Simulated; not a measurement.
# Timings for CH5ClOSi: BLYP, CCSD(T) and more

CH5ClOSi (SMILES OC[SiH2]Cl) has 9 atoms, and is taken here as neutral and with spin multiplicity 1. A run at the CCSD(T)/def2-TZVPP level (216 basis functions) needed 1.8 min, on 2 threads of an Arm Neoverse V1.

Neighbour distances include: Si–Cl 2.07 Å, Si–C 1.88 Å, C–O 1.42 Å, Si–H 1.48 Å. Single points, run with an electronic-structure code. Each run used 2 threads of an Arm Neoverse V1.

| Method | Basis | Energy (hartree) | Correlation energy (hartree) | HOMO–LUMO gap (eV) | Dipole (D) | Wall time | Notes |
| --- | --- | --- | --- | --- | --- | --- | --- |
| BLYP-D4 | def2-TZVPP (216 functions) | −866.11016 | – | 5.36 | – | 2.8 s |  |
| revPBE-D4 | def2-TZVPP (216 functions) | −865.97766 | – | 5.39 | – | 2.8 s |  |
| B97M-V | def2-TZVPP (216 functions) | −865.92430 | – | 6.08 | – | 12 s |  |
| r²SCAN-D4 | def2-TZVPP (216 functions) | −866.02354 | – | 6.06 | 1.25 | 6.5 s | also forces |
| HSE06-D4 | def2-TZVPP (216 functions) | −865.72305 | – | 6.97 | – | 4.4 s |  |
| PBE0-D4 | def2-TZVPP (216 functions) | −865.74368 | – | 7.76 | – | 4.0 s |  |
| r²SCAN0-D4 | def2-TZVPP (216 functions) | −866.00269 | – | 8.23 | – | 7.0 s |  |
| B2PLYP | def2-TZVPP (216 functions) | −865.80278 | – | – | – | 7.0 s | 12 frozen orbitals |
| MP2 | def2-QZVPP (404 functions) | −865.00374 | −0.78879 | – | – | 25 s | 12 frozen orbitals |
| RPA@PBE | def2-TZVPP (216 functions) | −865.34862 | −1.21177 | – | – | 6.5 s | 12 frozen orbitals |
| CCSD(T) | def2-TZVPP (216 functions) | −864.99044 | −0.80296 | – | – | 1.8 min | 12 frozen orbitals |

At the same numerical settings on the same kind of machine, B2PLYP/def2-TZVPP took about 2.5 times as long as BLYP-D4/def2-TZVPP, RPA@PBE/def2-TZVPP about 2.3 times and CCSD(T)/def2-TZVPP about 38 times. No ratio to BLYP-D4/def2-TZVPP is drawn for r²SCAN-D4/def2-TZVPP or MP2/def2-QZVPP, since the runs differ in settings.

The CCSD(T)/def2-TZVPP run was launched with `dft run in.yaml --threads 2 --pin off --events-out ev --progress --plain --max-ram 4352MiB`.

Times are wall-clock times, each measured once on a host shared with other jobs, which makes it rough. The times of the program are those of a development build of December 2026. Unless noted, its times include a search for a lower state from other starts. The results hold for the settings shown, and need not be converged.
